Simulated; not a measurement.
# What PBE and PBE0 cost for CuH4O2Cl2

CuH4O2Cl2 has 9 atoms, and is taken here with a charge of +1 and with spin multiplicity 1. A run at the PBE0-D4/def2-TZVP level (205 basis functions) needed 4.0 s, on 4 threads of an Arm Neoverse V1. Every run below took under ten seconds.

Neighbour distances: Cu–Cl 2.23 Å, Cu–O 2.09 Å, O–H 0.98 to 1.00 Å. Single points, computed with an electronic-structure code. Settings: def2-TZVP (205 functions); no search from other starts. Each one ran with 4 threads of an Arm Neoverse V1.

| Method | Energy (hartree) | HOMO–LUMO gap (eV) | Wall time | Notes |
| --- | --- | --- | --- | --- |
| PBE-D4 | −2712.86763 | 0.32 | 2.4 s | started from an earlier run |
| HF | −2709.75074 | 9.11 | 7.0 s | started from an earlier run |
| PBE0-D4 | −2712.90258 | 2.38 | 4.0 s |  |

No ratio to PBE-D4 is drawn for PBE0-D4, since the runs differ in settings.

The PBE0-D4 run was launched with `dft run in.yaml --threads 4 --pin off --events-out ev --progress --plain --max-ram 4787MiB`.

Times are wall-clock times, each measured once on a shared host, where other jobs can slow it. The program was a development build of December 2026, and later builds may differ in speed. Results belong to these settings; their convergence is not shown here.
